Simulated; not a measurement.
# The cost of calculations on C4H6FNSi

C4H6FNSi (SMILES NC1=CC=C(F)[SiH2]1) has 13 atoms, and is taken here as neutral and with spin multiplicity 1. A run at the r²SCAN-D4/def2-SVP level (132 basis functions) took 2.8 s, on 2 threads of an Intel Xeon Platinum 8375C (Ice Lake).

Neighbour distances include: Si–C 1.89 to 1.90 Å, C–F 1.36 Å, C–N 1.37 Å, C–C 1.34 to 1.45 Å. Single points, computed with an electronic-structure code. Hardware for each run: 2 threads of an Intel Xeon Platinum 8375C (Ice Lake).
- r²SCAN-D4 (def2-SVP, 132 functions; no search from other starts): 2.8 s; energy −599.55785 hartree, HOMO–LUMO gap 2.70 eV
- HF (STO-3G, 45 functions): 0.51 s; energy −590.43455 hartree

No cost ratio is given, since the runs differ in settings.

The r²SCAN-D4/def2-SVP run was launched with `dft run input.yaml --threads 2 --pin off --max-ram 5220MiB --events-out events.jsonl --progress --plain --runs-dir runs`.

Each time is the wall time of a single run on a host shared with other jobs, which makes it rough. The program was a development build of December 2026, and later builds may differ in speed. Unless noted, its times include a search for a lower state from other starts. Results belong to these settings; their convergence is not shown here.
